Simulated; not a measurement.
# The cost of calculations on GdGa2

The system is a crystal of composition GdGa2. A relaxation at fixed volume at the r²SCAN+rVV10+U level (3 atoms, 8×8×6 k mesh) needed 28 s, on 4 threads of an Arm Neoverse V1, building on an earlier run.

Starting cell: 3 atoms, space group P6/mmm, edges of 4.218, 4.218 and 4.146 Å, angles of 90°, 90° and 120°, 21.30 Å³ per atom. Relaxations at fixed volume, computed with an electronic-structure code. Further output: populations. Settings: an 8×8×6 k mesh; spin-polarised; started from an earlier run. Each run used 4 threads of an Arm Neoverse V1.
- PBEsol-D3(BJ)+U (plane waves to 420 eV with PAW; U = 6 eV on Gd): 8.4 s; no gap, net moment 7.28 μB
- revPBE+U (plane waves to 420 eV with PAW; U = 6 eV on Gd): 8.5 s; no gap, net moment 7.28 μB
- r²SCAN+rVV10+U (plane waves to 500 eV with PAW; U = 4 eV on Gd): 28 s; no gap, net moment 7.31 μB

No ratio to PBEsol-D3(BJ)+U is drawn for r²SCAN+rVV10+U, since the runs differ in settings.

The r²SCAN+rVV10+U run was launched with `dft run input.yaml --threads 4 --pin off --max-ram 6144MiB --backend cpu --events-out ev --progress --plain --runs-dir out`.

Times are wall-clock times, each measured once on a shared host, where other jobs can slow it. The program was a development build of December 2026, and later builds may differ in speed. Results belong to these settings; their convergence is not shown here.
